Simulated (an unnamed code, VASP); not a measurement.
What PBE and HSE06 cost for CO2

The system is CO2 in a periodic box. A run at the HSE06-D3(BJ) level (3 atoms, 1×1×1 k mesh) took 6.9 s in the unnamed code, on one NVIDIA H100 GPU and 2 threads of an AMD EPYC 7R13 (Zen 3).

Cell: 3 atoms, edges of 12.155, 12.655 and 13.155 Å, angles of 90°. Single points, run with the unnamed code. Settings: a 1×1×1 k mesh; no spin polarisation. Each run used one NVIDIA H100 GPU and 2 threads of an AMD EPYC 7R13 (Zen 3).

Method        Basis        Gap (eV)  Largest force (eV/Å)  Wall time  Notes
PBE           PAW, 420 eV  8.07      0.007                 8.9 s      also forces
RPBE          PAW, 420 eV  7.94      0.448                 4.5 s      also forces
r²SCAN        PAW, 500 eV  8.97      1.002                 6.8 s      also forces
HSE06-D3(BJ)  PAW, 420 eV  9.59      –                     6.9 s

No ratio to PBE is drawn for r²SCAN or HSE06-D3(BJ), since the runs differ in settings. The gap is 1.52 eV wider with HSE06-D3(BJ) than with PBE.

Another structure of this composition: 3 atoms, edges of 12.000 Å, angles of 90°. Single points with forces and stress, run with VASP 6.6.1. Settings: plane waves to 520 eV with PAW (C, O); a 1×1×1 k mesh; no spin polarisation.

Method  Gap (eV)  Largest force (eV/Å)  Notes
PBE     8.10      1.804                 also fields on a grid
r²SCAN  9.01      0.897
HF      14.90     1.978
PBE0    10.26     0.379

The gap is 2.16 eV wider with PBE0 than with PBE.

Starting cell: 3 atoms, edges of 12.155, 12.655 and 13.155 Å, angles of 90°. Relaxations of the atoms, run with the unnamed code. Settings: a 1×1×1 k mesh; no spin polarisation. Hardware for each run: one NVIDIA H100 GPU and 2 threads of an AMD EPYC 7R13 (Zen 3).

Method        Basis        Gap (eV)  Wall time
LDA           PAW, 420 eV  8.30      3.4 s
r²SCAN+rVV10  PAW, 500 eV  9.01      15 s

No cost ratio is given, since the runs differ in settings.

Each step of the PBE0 run was launched with:
    mpirun -np 1 vasp_gam > vasp.out

Each time is the wall time of a single run on a host shared with other jobs, which makes it rough. Other jobs may have used the GPU too. The unnamed code was a development build of December 2026, and later builds may differ in speed. Gaps lie between the cell's highest filled and lowest empty level on the k mesh. The results hold for the settings shown, and need not be converged.
